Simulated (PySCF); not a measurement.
# What PBE and B3LYP cost for C16H11FN2O

C16H11FN2O (SMILES O=Cc1cn(-c2ccccc2)nc1-c1ccc(F)cc1) has 31 atoms, and is taken here as neutral and with spin multiplicity 1. An NMR calculation at the B3LYP/pcSseg-1 level (395 basis functions) needed 6.5 min in PySCF, on 1 thread of an Intel Xeon Platinum 8375C (Ice Lake). Every run below took under ten minutes.

Neighbour distances include: C–F 1.35 Å, C–O 1.21 Å, N–N 1.34 Å, C–N 1.32 to 1.40 Å. NMR calculations, run with PySCF 2.14.0 (with in-house routines). Settings: pcSseg-1 (395 functions); density fitting. Hardware for each run: 1 thread of an Intel Xeon Platinum 8375C (Ice Lake).
- PBE: 7.6 min; mean C shielding 45.8 ppm, mean H shielding 23.51 ppm, HOMO–LUMO gap 3.05 eV
- B3LYP: 6.5 min; mean C shielding 42.0 ppm, mean H shielding 23.70 ppm, HOMO–LUMO gap 4.61 eV
- PBE0: 6.0 min; mean C shielding 47.7 ppm, mean H shielding 23.45 ppm, HOMO–LUMO gap 4.99 eV

No ratio to PBE is drawn for B3LYP or PBE0, because of possibly different loads on the hosts. A busy host probably lengthened the run of B3LYP.

Times are wall-clock times, each measured once on a host shared with other jobs, which makes it rough. The results hold for the settings shown, and need not be converged.
